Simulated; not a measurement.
C2H9BGaOSb: results and run times by method

C2H9BGaOSb has 15 atoms, and is taken here as neutral and with spin multiplicity 1. A run at the CCSD(T)/def2-TZVPP level (348 basis functions) finished in 2.6 min, on one NVIDIA H100 GPU and 2 threads of an AMD EPYC 7R13 (Zen 3). Every run below took under five minutes.

Neighbour distances include: Ga–Sb 2.65 Å, C–Sb 2.23 Å, B–Sb 2.62 Å, Ga–O 1.80 Å. Single points, computed with an electronic-structure code. Settings: core potential. Hardware for each run: one NVIDIA H100 GPU and 2 threads of an AMD EPYC 7R13 (Zen 3).

Method     Basis                       Energy (hartree)  Correlation energy (hartree)  HOMO–LUMO gap (eV)  Dipole (D)  Wall time  Notes
LDA        def2-TZVPP (348 functions)  −2341.94564       –                             4.12                –           15 s
revPBE-D4  def2-TZVPP (348 functions)  −2346.82355       –                             4.22                –           8.0 s
B97M-V     def2-TZVPP (348 functions)  −2346.55909       –                             4.54                –           12 s
r²SCAN-D4  def2-TZVPP (348 functions)  −2346.92208       –                             4.61                1.03        12 s       also forces
HSE06-D4   def2-TZVPP (348 functions)  −2346.47193       –                             5.14                –           15 s
LC-ωPBE    def2-TZVPP (348 functions)  −2346.60027       –                             10.18               –           10 s
PBE0-D4    def2-TZVPP (348 functions)  −2346.48558       –                             5.89                –           11 s
PBE-QIDH   def2-TZVPP (348 functions)  −2345.91463       –                             –                   –           9.5 s      17 frozen orbitals
MP2        def2-QZVPP (669 functions)  −2345.03038       −1.83973                      –                   –           14 s       17 frozen orbitals
RPA@PBE    def2-TZVPP (348 functions)  −2345.07774       −2.02859                      –                   –           4.6 s      17 frozen orbitals
CCSD(T)    def2-TZVPP (348 functions)  −2344.52048       −1.38036                      –                   –           2.6 min    17 frozen orbitals

No ratio to LDA/def2-TZVPP is drawn for the higher levels, because of different settings or a GPU on a shared host.

The CCSD(T)/def2-TZVPP run was launched with:
    dft run in.yaml --threads 2 --pin off --events-out ev --progress --plain --max-ram 32768MiB --backend cuda --devices 0, --max-vram 18GiB

Times are wall-clock times, each measured once on a shared host, where other jobs can slow it. Other jobs may have used the GPU too. The times of the program are those of a development build of December 2026. Unless noted, its times include a search for a lower state from other starts. The results hold for the settings shown, and need not be converged.
